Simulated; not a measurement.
# SnSiH3OCl3: results and run times by method

SnSiH3OCl3 (SMILES O[SiH2][Sn]([Cl])([Cl])[Cl]) has 9 atoms, and is taken here as neutral and with spin multiplicity 1. A run at the r²SCAN-D4/def2-SVP level (127 basis functions) finished in 2.9 s, on 2 threads of an Arm Neoverse V2. Every run below took under ten seconds.

Neighbour distances include: Sn–Cl 2.36 to 2.37 Å, Sn–Si 2.63 Å, Si–O 1.60 Å, Si–H 1.46 Å. Single points, computed with an electronic-structure code. Each run used 2 threads of an Arm Neoverse V2.

| Method | Basis | Energy (hartree) | HOMO–LUMO gap (eV) | Wall time | Notes |
| --- | --- | --- | --- | --- | --- |
| r²SCAN-D4 | def2-SVP (127 functions) | −1960.94674 | 4.53 | 2.9 s | no search from other starts; core potential |
| HF | STO-3G (71 functions) | −7688.48396 | – | 0.64 s |  |

No cost ratio is given, since the runs differ in settings.

The r²SCAN-D4/def2-SVP run was launched with `dft run input.yaml --threads 2 --pin off --max-ram 6090MiB --events-out events.jsonl --progress --plain --runs-dir runs`.

Each time is the wall time of a single run on a shared host, where other jobs can slow it. The times of the program are those of a development build of December 2026. Unless noted, its times include a search for a lower state from other starts. Results belong to these settings; their convergence is not shown here.
